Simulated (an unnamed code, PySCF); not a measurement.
# What BLYP and CCSD(T) cost for C3H4S3

C3H4S3 (SMILES S=C1SCCS1) has 10 atoms, and is taken here as neutral and with spin multiplicity 1. A run at the CCSD(T)/def2-TZVPP level (275 basis functions) needed 4.5 min in the unnamed code, on 4 threads of an Arm Neoverse V1.

Neighbour distances: C–S 1.63 to 1.81 Å, C–C 1.51 Å, C–H 1.09 Å. Single points, computed with the unnamed code. Each run used 4 threads of an Arm Neoverse V1.

| Method | Basis | Energy (hartree) | Correlation energy (hartree) | HOMO–LUMO gap (eV) | Dipole (D) | Wall time | Notes |
| --- | --- | --- | --- | --- | --- | --- | --- |
| BLYP-D4 | def2-TZVPP (275 functions) | −1311.35443 | – | 2.57 | – | 2.9 s |  |
| revPBE-D4 | def2-TZVPP (275 functions) | −1311.17938 | – | 2.61 | – | 3.1 s |  |
| B97M-V | def2-TZVPP (275 functions) | −1311.08699 | – | 3.00 | – | 14 s |  |
| r²SCAN-D4 | def2-TZVPP (275 functions) | −1311.24150 | – | 2.88 | 5.19 | 7.0 s | also forces |
| HSE06-D4 | def2-TZVPP (275 functions) | −1310.81294 | – | 3.76 | – | 6.0 s |  |
| PBE0-D4 | def2-TZVPP (275 functions) | −1310.84173 | – | 4.52 | – | 5.5 s |  |
| r²SCAN0-D4 | def2-TZVPP (275 functions) | −1311.21145 | – | 4.71 | – | 9.0 s |  |
| B2PLYP | def2-TZVPP (275 functions) | −1310.89763 | – | – | – | 9.5 s | 18 frozen orbitals |
| MP2 | def2-QZVPP (501 functions) | −1309.71674 | −1.09110 | – | – | 45 s | 18 frozen orbitals |
| RPA@PBE | def2-TZVPP (275 functions) | −1310.16357 | −1.65273 | – | – | 7.5 s | 18 frozen orbitals |
| CCSD(T) | def2-TZVPP (275 functions) | −1309.70508 | −1.11798 | – | – | 4.5 min | 18 frozen orbitals |

At the same numerical settings on the same kind of machine, B2PLYP/def2-TZVPP took about 3.3 times as long as BLYP-D4/def2-TZVPP, RPA@PBE/def2-TZVPP about 2.6 times and CCSD(T)/def2-TZVPP about 95 times. No ratio to BLYP-D4/def2-TZVPP is drawn for r²SCAN-D4/def2-TZVPP or MP2/def2-QZVPP, since the runs differ in settings.

Another geometry was used too. Neighbour distances: C–S 1.62 to 1.83 Å, C–C 1.51 Å, C–H 1.09 Å. Single points, run with PySCF 2.14.0.

| Method | Basis | Energy (hartree) | Correlation energy (hartree) | HOMO–LUMO gap (eV) | Dipole (D) | Hardware | Notes |
| --- | --- | --- | --- | --- | --- | --- | --- |
| B3LYP | 6-31G* (104 functions) | −1311.27969 | – | 4.20 | 5.25 | 1 thread, Arm Neoverse V1 |  |
| B2PLYP | 6-31G* (104 functions) | −1310.67293 | – | – | – | 1 thread, Arm Neoverse V1 | 18 frozen orbitals |
| MP2 | 6-311G** (156 functions) | −1309.37580 | −0.82874 | – | – | 1 thread, Intel Xeon at 2.7 GHz | 18 frozen orbitals; also forces |

The CCSD(T)/def2-TZVPP run was launched with `dft run in.yaml --threads 4 --pin off --events-out ev --progress --plain --max-ram 10444MiB`.

Times are wall-clock times, each measured once on a host shared with other jobs, which makes it rough. The times of the unnamed code are those of a development build of December 2026. Unless noted, its times include a search for a lower state from other starts. The results hold for the settings shown, and need not be converged.
